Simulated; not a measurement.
# CH6N2Si at 11 levels of theory: results, times and hardware

CH6N2Si (SMILES NC=N[SiH3]) has 10 atoms, and is taken here as neutral and with spin multiplicity 1. A run at the CCSD(T)/def2-TZVPP level (219 basis functions) took 29 s, on 2 threads of an Intel Xeon 6975P-C (Granite Rapids). Every run below took under a minute.

Neighbour distances include: Si–N 1.71 Å, C–N 1.27 to 1.35 Å, Si–H 1.49 to 1.50 Å, N–H 1.00 to 1.01 Å. Single points, run with an electronic-structure code. Each one ran with 2 threads of an Intel Xeon 6975P-C (Granite Rapids).

| Method | Basis | Energy (hartree) | Correlation energy (hartree) | HOMO–LUMO gap (eV) | Dipole (D) | Wall time | Notes |
| --- | --- | --- | --- | --- | --- | --- | --- |
| LDA | def2-TZVPP (219 functions) | −438.34875 | – | – | – | 0.80 s |  |
| BLYP-D4 | def2-TZVPP (219 functions) | −440.75195 | – | 5.08 | – | 1.4 s |  |
| B97M-V | def2-TZVPP (219 functions) | −440.70085 | – | 5.81 | – | 4.2 s |  |
| r²SCAN-D4 | def2-TZVPP (219 functions) | −440.68179 | – | 5.56 | 3.58 | 2.6 s | also forces |
| HSE06-D4 | def2-TZVPP (219 functions) | −440.48262 | – | 6.72 | – | 1.9 s |  |
| PBE0-D4 | def2-TZVPP (219 functions) | −440.49770 | – | 7.51 | – | 1.9 s |  |
| r²SCAN0-D4 | def2-TZVPP (219 functions) | −440.65744 | – | 7.85 | – | 2.6 s |  |
| B2PLYP | def2-TZVPP (219 functions) | −440.54989 | – | – | – | 3.3 s | 8 frozen orbitals |
| MP2 | def2-QZVPP (421 functions) | −440.04388 | −0.74747 | – | – | 14 s | 8 frozen orbitals |
| RPA@PBE | def2-TZVPP (219 functions) | −440.39379 | −1.16543 | – | – | 3.2 s | 8 frozen orbitals |
| CCSD(T) | def2-TZVPP (219 functions) | −440.04337 | −0.76346 | – | – | 29 s | 8 frozen orbitals |

At the same numerical settings on the same kind of machine, B2PLYP/def2-TZVPP took about 2.5 times as long as BLYP-D4/def2-TZVPP, RPA@PBE/def2-TZVPP about 2.4 times and CCSD(T)/def2-TZVPP about 21 times. No ratio to BLYP-D4/def2-TZVPP is drawn for r²SCAN-D4/def2-TZVPP or MP2/def2-QZVPP, since the runs differ in settings.

The CCSD(T)/def2-TZVPP run was launched with `dft run in.yaml --threads 2 --pin off --events-out ev --progress --plain --max-ram 4352MiB`.

Each time is the wall time of a single run on a shared host, where other jobs can slow it. The times of the program are those of a development build of December 2026. Unless noted, its times include a search for a lower state from other starts. The results hold for the settings shown, and need not be converged.
